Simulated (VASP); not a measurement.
# How long does HSE06 take for AcSn?

The system is a crystal of composition AcSn. A run at the HSE06 level (2 atoms, 6×6×6 k mesh) finished in 2.0 h in VASP, with 1 MPI rank on an AMD EPYC (Zen 5).

Cell: 2 atoms, space group P4/mmm, edges of 3.848, 3.848 and 4.603 Å, angles of 90°, 34.08 Å³ per atom. Single points with forces and stress, run with VASP 6.6.1. Settings: no spin polarisation.

| Method | Basis | k mesh | Gap (eV) | Pressure (GPa) | Wall time | Hardware | Notes |
| --- | --- | --- | --- | --- | --- | --- | --- |
| PBE | PAW (Ac, Sn_d), 500 eV | 10×10×8 | none | 0.0 | 65 s | 1 MPI rank, Intel Xeon |  |
| r²SCAN | PAW (Ac, Sn_d), 800 eV | 10×10×8 | none | 0.0 | 21 min | 1 MPI rank, AMD EPYC (Zen 3) | also fields on a grid |
| HSE06 | PAW (Ac, Sn_d), 400 eV | 6×6×6 | none | −0.7 | 2.0 h | 1 MPI rank, AMD EPYC (Zen 5) | also fields on a grid |

No ratio to PBE is drawn for r²SCAN or HSE06, since the runs differ in hardware and settings. The times of r²SCAN and HSE06 include a first step with PBE, which took 2.8 min and 19 s.

Each step of the HSE06 run was launched with `mpirun -np 1 vasp_std > vasp.out`.

Each time is the wall time of a single run on a host shared with other jobs, which makes it rough. Results belong to these settings; their convergence is not shown here.
